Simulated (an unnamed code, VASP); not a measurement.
# Li2MoO3: results and run times by method

The system is a crystal of composition Li2MoO3. A relaxation of cell and atoms at the r²SCAN+rVV10 level (6 atoms, 12×12×4 k mesh) finished in 38 s in the unnamed code, on 2 threads of an Intel Xeon at 2.7 GHz.

Starting cell: 6 atoms, space group P-3m1, edges of 2.830, 2.830 and 8.008 Å, angles of 90°, 90° and 120°, 9.26 Å³ per atom. Relaxation of cell and atoms, run with the unnamed code. Settings: plane waves to 500 eV with PAW; a 12×12×4 k mesh; no spin polarisation. r²SCAN+rVV10 took 38 s on 2 threads of an Intel Xeon at 2.7 GHz. Result: relaxed volume 9.20 Å³/atom, no gap.

The cell is the same as at the start above. Single point with forces and stress, run with VASP 6.6.1. Settings: plane waves to 750 eV with PAW (Li_sv, Mo_sv, O); a 9×9×4 k mesh; no spin polarisation; PBEsol with 1 MPI rank on an AMD EPYC (Zen 5). Result: no gap, pressure 0.4 GPa, largest force 0.059 eV/Å.

The r²SCAN+rVV10 run was launched with `dft run input.yaml --threads 2 --pin off --max-ram 2211MiB --backend cpu --events-out ev --progress --plain --runs-dir out`.

Each time is the wall time of a single run on a host shared with other jobs, which makes it rough. The times of the unnamed code are those of a development build of December 2026. The results hold for the settings shown, and need not be converged.
